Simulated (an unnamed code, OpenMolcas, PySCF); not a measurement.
# What PBE cost for CHF2

CHF2 has 4 atoms, and is taken here with a charge of +1 and with spin multiplicity 1.

Neighbour distances: C–F 1.32 Å, C–H 1.09 Å. Single points, run with PySCF 2.14.0. Settings: STO-3G (16 functions).

| Method | Energy (hartree) | Correlation energy (hartree) | HOMO–LUMO gap (eV) | Wall time | Hardware | Notes |
| --- | --- | --- | --- | --- | --- | --- |
| PBE | −234.46370 | – | 4.13 | 2.4 s | 1 thread, Arm Neoverse V1 |  |
| r²SCAN | −234.62379 | – | 4.63 | 3.3 s | 1 thread, Arm Neoverse V1 |  |
| B3LYP | −234.66690 | – | 6.62 | 2.4 s | 1 thread, Arm Neoverse V1 |  |
| PBE0 | −234.48335 | – | 7.22 | 2.3 s | 1 thread, Arm Neoverse V1 |  |
| B2PLYP | −234.41489 | – | – | 2.5 s | 1 thread, Arm Neoverse V1 | 3 frozen orbitals |
| MP2 | −233.84685 | −0.13076 | – | 0.36 s | 1 thread, AMD EPYC 9R45 (Zen 5) | 3 frozen orbitals |
| CISD | −233.86348 | −0.14739 | – | 0.34 s | 1 thread, AMD EPYC 9R45 (Zen 5) | 3 frozen orbitals |
| CCSD(T) | −233.88184 | −0.16575 | – | 0.42 s | 1 thread, AMD EPYC 9R45 (Zen 5) | 3 frozen orbitals |
| CCSDT | −233.88360 | −0.16751 | – | 0.74 s | 1 thread, AMD EPYC 9R45 (Zen 5) | 3 frozen orbitals |
| CCSDT(Q) | −233.88414 | −0.16805 | – | 1.3 s | 1 thread, AMD EPYC 9R45 (Zen 5) | 3 frozen orbitals |
| CCSDTQ | −233.88381 | −0.16772 | – | 11 s | 1 thread, AMD EPYC 9R45 (Zen 5) | 3 frozen orbitals |

No ratio to PBE is drawn for the higher levels, because of different hardware or a very short run. CCSDTQ lies 1.97 millihartree below CCSD(T).

The geometry is the same as above. Single point, computed with the unnamed code. Settings: aug-cc-pVQZ (286 functions), RPA@PBE (3 frozen orbitals). Result: energy −238.06426 hartree, correlation energy −1.10924 hartree.

The geometry is the same as above. Single points, computed with OpenMolcas 26.06. Settings: STO-3G (16 functions). Each one ran with 1 thread of an Arm Neoverse V1.

| Method | Energy (hartree) | Correlation energy (hartree) | HOMO–LUMO gap (eV) | Notes |
| --- | --- | --- | --- | --- |
| PBE | −234.46370 | – | 4.13 |  |
| r²SCAN | −234.62378 | – | 4.63 |  |
| HF | −233.71609 | – | 16.84 |  |
| B3LYP | −234.66690 | – | 6.62 |  |
| B2PLYP | −234.41489 | – | – | 3 frozen orbitals |
| MP2 | −233.84685 | −0.13076 | – | 3 frozen orbitals |
| CISD | −233.86348 | −0.14739 | – | 3 frozen orbitals |

The RPA@PBE/aug-cc-pVQZ run was launched with `dft run input.yaml --threads 2 --pin off --max-ram 5400MiB --backend cpu --events-out ev --progress --plain --runs-dir out`.

Each time is the wall time of a single run on a host shared with other jobs, which makes it rough. Results belong to these settings; their convergence is not shown here.
